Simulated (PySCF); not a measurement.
# How long does B3LYP take for C3H2BBrF2?

C3H2BBrF2 (SMILES BC#CC(F)(F)Br) has 9 atoms, and is taken here as neutral and with spin multiplicity 1. An NMR calculation at the B3LYP/pcSseg-1 level (153 basis functions) needed 22 s in PySCF, on 1 thread of an Arm Neoverse V1. Every run below took under a minute.

Neighbour distances include: C–Br 1.96 Å, C–F 1.33 Å, C–C 1.22 to 1.46 Å, B–C 1.51 Å. NMR calculations, computed with PySCF 2.14.0 (with in-house routines). Settings: pcSseg-1 (153 functions); density fitting. Each run used 1 thread of an Arm Neoverse V1.

| Method | Mean C shielding (ppm) | Mean H shielding (ppm) | HOMO–LUMO gap (eV) | Wall time |
| --- | --- | --- | --- | --- |
| B97-D | 57.1 | 24.69 | 3.49 | 21 s |
| OPBE | 64.0 | 24.18 | 3.46 | 22 s |
| B3LYP | 54.5 | 24.62 | 5.09 | 22 s |
| mPW1PW91 | 60.3 | 24.42 | 5.56 | 21 s |
| ωB97X-D | 63.4 | 24.63 | 9.21 | 28 s |

At the same numerical settings on the same kind of machine, ωB97X-D took about 1.3 times as long as B97-D. No ratio to B97-D is drawn for B3LYP, because of possibly different loads on the hosts.

Each time is the wall time of a single run on a shared host, where other jobs can slow it. The results hold for the settings shown, and need not be converged.
